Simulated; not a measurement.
# The cost of calculations on C2Cl2N2Sn

C2Cl2N2Sn (SMILES N#[C][Sn]([Cl])([Cl])[C]#N) has 7 atoms, and is taken here as neutral and with spin multiplicity 1. A run at the CCSD(T)/def2-TZVPP level (258 basis functions) took 7.2 min, on 4 threads of an Arm Neoverse V2. Every run below took under ten minutes.

Neighbour distances: Sn–Cl 2.28 Å, Sn–C 2.08 Å, C–N 1.15 Å. Single points, computed with an electronic-structure code. Settings: core potential. Each run used 4 threads of an Arm Neoverse V2.

| Method | Basis | Energy (hartree) | Correlation energy (hartree) | HOMO–LUMO gap (eV) | Dipole (D) | Wall time | Notes |
| --- | --- | --- | --- | --- | --- | --- | --- |
| BLYP-D4 | def2-TZVPP (258 functions) | −1320.48865 | – | 4.94 | – | 3.0 s |  |
| revPBE-D4 | def2-TZVPP (258 functions) | −1320.41131 | – | 5.11 | – | 3.0 s |  |
| B97M-V | def2-TZVPP (258 functions) | −1320.31412 | – | 5.85 | – | 12 s |  |
| r²SCAN-D4 | def2-TZVPP (258 functions) | −1320.48112 | – | 5.63 | 2.26 | 7.5 s | also forces |
| BHLYP-D4 | def2-TZVPP (258 functions) | −1320.39808 | – | 9.74 | – | 6.0 s |  |
| HSE06-D4 | def2-TZVPP (258 functions) | −1320.02517 | – | 6.66 | – | 6.0 s |  |
| PBE0-D4 | def2-TZVPP (258 functions) | −1320.05139 | – | 7.44 | – | 5.5 s |  |
| PBE-QIDH | def2-TZVPP (258 functions) | −1319.65602 | – | – | – | 9.5 s | 18 frozen orbitals |
| MP2 | def2-QZVPP (450 functions) | −1318.83225 | −1.63937 | – | – | 28 s | 18 frozen orbitals |
| RPA@PBE | def2-TZVPP (258 functions) | −1319.10520 | −2.03175 | – | – | 8.5 s | 18 frozen orbitals |
| CCSD(T) | def2-TZVPP (258 functions) | −1318.58610 | −1.42810 | – | – | 7.2 min | 18 frozen orbitals |

At the same numerical settings on the same kind of machine, PBE-QIDH/def2-TZVPP took about 3.2 times as long as BLYP-D4/def2-TZVPP, RPA@PBE/def2-TZVPP about 2.9 times and CCSD(T)/def2-TZVPP about 150 times. No ratio to BLYP-D4/def2-TZVPP is drawn for r²SCAN-D4/def2-TZVPP or MP2/def2-QZVPP, since the runs differ in settings.

The CCSD(T)/def2-TZVPP run was launched with `dft run in.yaml --threads 4 --pin off --events-out ev --progress --plain --max-ram 11315MiB`.

Times are wall-clock times, each measured once on a host shared with other jobs, which makes it rough. The program was a development build of December 2026, and later builds may differ in speed. Unless noted, its times include a search for a lower state from other starts. The results hold for the settings shown, and need not be converged.
